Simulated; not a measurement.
# Timings for In32NO47: PBE, HSE06 and more

The system is a supercell of composition In32NO47 with a charge of +1 per cell. A run at the HSE06 level (80 atoms, 1×1×1 k mesh) took 55 s, on one NVIDIA H100 GPU and 4 threads of an AMD EPYC 7R13 (Zen 3), building on an earlier run.

Cell: 80 atoms, edges of 10.289 Å, angles of 90°, 13.61 Å³ per atom. Single points with forces, run with an electronic-structure code. Settings: a 1×1×1 k mesh; spin-polarised; total moment held. Hardware for each run: one NVIDIA H100 GPU and 4 threads of an AMD EPYC 7R13 (Zen 3).
- PBE (plane waves to 420 eV with PAW (an earlier set); started from an earlier run): 3.2 s; gap 0.36 eV, largest force 0.016 eV/Å, net moment 2.00 μB
- r²SCAN (plane waves to 500 eV with PAW (an earlier set)): 4.9 s; gap 0.63 eV, largest force 0.355 eV/Å, net moment 2.00 μB
- HSE06 (plane waves to 420 eV with PAW (an earlier set); started from an earlier run; also populations, field gradients and analysis of states): 55 s; gap 1.57 eV, largest force 0.831 eV/Å, net moment 2.00 μB

No ratio to PBE is drawn for r²SCAN or HSE06, since the runs differ in settings. The gap is 1.21 eV wider with HSE06 than with PBE.

Times are wall-clock times, each measured once on a host shared with other jobs, which makes it rough. Other jobs may have used the GPU too. The program was a development build of December 2026, and later builds may differ in speed. With spin, its times can include a search for a lower state. Gaps lie between the cell's highest filled and lowest empty level on the k mesh. The results hold for the settings shown, and need not be converged.
